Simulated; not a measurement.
# C3H7BF2: results and run times by method

C3H7BF2 has 13 atoms, and is taken here with a charge of +1 and with spin multiplicity 2. A run at the r²SCANh-D4/def2-mTZVP level (135 basis functions) needed 9.5 s, on 4 threads of an Arm Neoverse V2. Every run below took under a minute.

Neighbour distances: B–F 1.32 Å, C–C 1.53 Å, B–C 1.56 Å, C–H 1.09 to 1.10 Å. Single point with forces, computed with an electronic-structure code. Settings: def2-mTZVP (135 functions); restricted open-shell. r²SCANh-D4 took 9.5 s on 4 threads of an Arm Neoverse V2. Result: energy −342.73056 hartree.

Another geometry was used too. Neighbour distances: B–F 1.32 to 1.39 Å, C–C 1.39 to 1.49 Å, B–C 1.74 Å, C–H 0.95 to 1.23 Å. The geometry need not be a minimum. Single point, computed with an electronic-structure code. Settings: def2-TZVPD (291 functions); unrestricted. PBEsol-D3(BJ)-ATM took 16 s on 4 threads of an Arm Neoverse V2. Result: energy −341.27748 hartree.

The r²SCANh-D4/def2-mTZVP run was launched with `dft run in.yaml --threads 4 --pin off --events-out ev --progress --plain --max-ram 10444MiB`.

Times are wall-clock times, each measured once on a shared host, where other jobs can slow it. The times of the program are those of a development build of December 2026. Unless noted, its times include a search for a lower state from other starts. The results hold for the settings shown, and need not be converged.
